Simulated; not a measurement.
# The cost of calculations on C2H9AlO3Si

C2H9AlO3Si has 16 atoms, and is taken here as neutral and with spin multiplicity 1. A run at the CCSD(T)/def2-TZVP level (268 basis functions) needed 4.6 min, on 8 threads of an Arm Neoverse V1.

Neighbour distances include: Si–O 1.64 Å, Al–O 1.68 to 1.69 Å, C–O 1.39 Å, Si–H 1.49 to 1.50 Å. Single points, computed with an electronic-structure code. Each one ran with 8 threads of an Arm Neoverse V1.

| Method | Basis | Energy (hartree) | Dipole (D) | Wall time | Notes |
| --- | --- | --- | --- | --- | --- |
| LDA | def2-TZVPP | −834.95163 | 1.06 | 1.8 s | also forces |
| PBE-D4 | def2-TZVPP | −838.91494 | 1.04 | 2.4 s | also forces |
| B97M-V | def2-TZVPP | −839.35384 | 1.12 | 11 s | also forces |
| r²SCAN-D4 | def2-TZVPP | −839.34589 | 1.05 | 4.5 s | also forces |
| B3LYP-D4 | def2-TZVPP | −839.63176 | 1.04 | 5.5 s | also forces |
| PBE0-D4 | def2-TZVPP | −838.98182 | 1.02 | 5.9 s | also forces |
| ωB97M-V | def2-TZVPP | −839.40427 | 1.06 | 13 s | also forces |
| B2PLYP | def2-TZVPP | −839.10570 | – | 7.9 s |  |
| MP2 | def2-TZVPP | −838.02251 | – | 5.6 s |  |
| CCSD(T) | def2-TZVP (268 functions) | −838.09219 | – | 4.6 min |  |

With matching settings and hardware, r²SCAN-D4/def2-TZVPP took about 1.9 times as long as PBE-D4/def2-TZVPP, and ωB97M-V/def2-TZVPP about 5.5 times. No ratio to PBE-D4/def2-TZVPP is drawn for B2PLYP/def2-TZVPP, MP2/def2-TZVPP or CCSD(T)/def2-TZVP, since the runs differ in settings.

The CCSD(T)/def2-TZVP run was launched with `dft run input.yaml --threads 8 --pin off --max-ram 18432MiB --backend cpu --events-out ev --progress --plain --runs-dir out`.

Times are wall-clock times, each measured once on a shared host, where other jobs can slow it. The program was a development build of December 2026, and later builds may differ in speed. Unless noted, its times include a search for a lower state from other starts. Results belong to these settings; their convergence is not shown here.
